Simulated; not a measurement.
# How long does CCSD(T) take for LiAlIF?

LiAlIF has 4 atoms, and is taken here as neutral and with spin multiplicity 1. A run at the CCSD(T)/def2-TZVPP level (142 basis functions) finished in 37 s, on 2 threads of an Arm Neoverse V1. Every run below took under a minute.

Neighbour distances: Al–I 2.55 Å, Al–F 1.81 Å, Li–Al 2.52 Å, Li–F 1.73 Å. Single points, run with an electronic-structure code. Settings: def2-TZVPP (142 functions); core potential. Hardware for each run: 2 threads of an Arm Neoverse V1.

| Method | Energy (hartree) | Correlation energy (hartree) | HOMO–LUMO gap (eV) | Wall time | Notes |
| --- | --- | --- | --- | --- | --- |
| PBE-D4 | −647.44078 | – | – | 1.6 s |  |
| r²SCAN-D4 | −647.74580 | – | – | 4.2 s |  |
| B3LYP-D4 | −647.83323 | – | – | 2.5 s |  |
| PBE0-D4 | −647.48979 | – | 3.88 | 2.6 s |  |
| ωB97M-V | −647.64319 | – | – | 9.5 s |  |
| CCSD(T) | −646.53127 | −0.86119 | – | 37 s | 10 frozen orbitals |

At the same numerical settings on the same kind of machine, r²SCAN-D4 took about 2.6 times as long as PBE-D4, ωB97M-V about 5.9 times and CCSD(T) about 23 times.

The CCSD(T) run was launched with `dft run in.yaml --threads 2 --pin off --events-out ev --progress --plain --max-ram 4352MiB`.

Each time is the wall time of a single run on a shared host, where other jobs can slow it. The program was a development build of December 2026, and later builds may differ in speed. Unless noted, its times include a search for a lower state from other starts. The results hold for the settings shown, and need not be converged.
